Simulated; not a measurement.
# C6H21GeNSi2 at 11 levels of theory: results, times and hardware

C6H21GeNSi2 (SMILES C[Si](C)(C)[N]([GeH3])[Si](C)(C)C) has 31 atoms, and is taken here as neutral and with spin multiplicity 1. A run at the CCSD(T)/def2-TZVPP level (643 basis functions) took 1.7 min, on one NVIDIA H100 GPU and 11 threads of an AMD EPYC 7R13 (Zen 3).

Neighbour distances include: Ge–N 1.85 Å, Si–N 1.74 Å, Si–C 1.87 to 1.88 Å, Ge–H 1.54 Å. Single points, run with an electronic-structure code. Each one ran with one NVIDIA H100 GPU and 11 threads of an AMD EPYC 7R13 (Zen 3).

| Method | Basis | Energy (hartree) | Correlation energy (hartree) | HOMO–LUMO gap (eV) | Dipole (D) | Wall time | Notes |
| --- | --- | --- | --- | --- | --- | --- | --- |
| LDA | def2-TZVPP (643 functions) | −2944.04817 | – | 5.13 | – | 2.5 s |  |
| BLYP-D4 | def2-TZVPP (643 functions) | −2952.21762 | – | 5.25 | – | 2.4 s |  |
| B97M-V | def2-TZVPP (643 functions) | −2951.77672 | – | 5.76 | – | 3.4 s |  |
| r²SCAN-D4 | def2-TZVPP (643 functions) | −2952.06731 | – | 5.93 | 0.30 | 3.1 s | also forces |
| HSE06-D4 | def2-TZVPP (643 functions) | −2951.41965 | – | 6.58 | – | 3.0 s |  |
| PBE0-D4 | def2-TZVPP (643 functions) | −2951.45339 | – | 7.34 | – | 2.6 s |  |
| ωB97X-V | def2-TZVPP (643 functions) | −2951.94438 | – | 11.50 | – | 3.4 s |  |
| PBE-QIDH | def2-TZVPP (643 functions) | −2950.90182 | – | – | – | 4.0 s | 26 frozen orbitals |
| MP2 | def2-QZVPP (1258 functions) | −2949.63069 | −2.16690 | – | – | 11 s | 26 frozen orbitals |
| RPA@PBE | def2-TZVPP (643 functions) | −2950.30930 | −3.04696 | – | – | 4.5 s | 26 frozen orbitals |
| CCSD(T) | def2-TZVPP (643 functions) | −2949.37806 | −1.98865 | – | – | 1.7 min | 26 frozen orbitals |

No ratio to LDA/def2-TZVPP is drawn for the higher levels, because of different settings or a GPU on a shared host.

The CCSD(T)/def2-TZVPP run was launched with `dft run in.yaml --threads 11 --pin off --events-out ev --progress --plain --max-ram 166912MiB --backend cuda --devices 0, --max-vram 75GiB`.

Each time is the wall time of a single run on a shared host, where other jobs can slow it. The times of the program are those of a development build of December 2026. Unless noted, its times include a search for a lower state from other starts. Results belong to these settings; their convergence is not shown here.
